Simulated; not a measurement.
# The cost of calculations on In30SnO48

The system is a supercell of composition In30SnO48. A run at the HSE06 level (79 atoms, 1×1×1 shifted k mesh) took 1.8 min, on one NVIDIA H100 GPU and 4 threads of an AMD EPYC 7R13 (Zen 3). Every run below took under five minutes.

Cell: 79 atoms, edges of 10.161 Å, angles of 90°, 13.28 Å³ per atom. Single point with forces, populations and analysis of states, run with an electronic-structure code. Settings: plane waves to 420 eV with PAW; a 1×1×1 shifted k mesh; no spin polarisation; symmetry off. HSE06 took 1.8 min on one NVIDIA H100 GPU and 4 threads of an AMD EPYC 7R13 (Zen 3). Result: gap 0.28 eV, largest force 0.277 eV/Å.

At one k point in this cell, the results of HSE06 may be off.

Starting cell: 79 atoms, edges of 10.161 Å, angles of 90°, 13.28 Å³ per atom. Its atoms' positions may differ from those above. Relaxation of the atoms, run with an electronic-structure code. Further output: populations. Settings: plane waves to 420 eV with PAW; a 1×1×1 shifted k mesh; no spin polarisation; symmetry off. PBEsol took 19 s on one NVIDIA H100 GPU and 4 threads of an AMD EPYC 7R13 (Zen 3). Result: no gap.

The HSE06 run was launched with `dft run in.yaml --threads 4 --pin off --max-ram 61750MiB --runs-dir r --events-out ev --progress --plain --backend cuda --devices 0, --max-vram 37GiB`.

Times are wall-clock times, each measured once on a host shared with other jobs, which makes it rough. Other jobs may have used the GPU too. The program was a development build of December 2026, and later builds may differ in speed. Gaps lie between the cell's highest filled and lowest empty level on the k mesh. The 1×1×1 mesh is coarse, and a denser one would cost more. The results hold for the settings shown, and need not be converged.
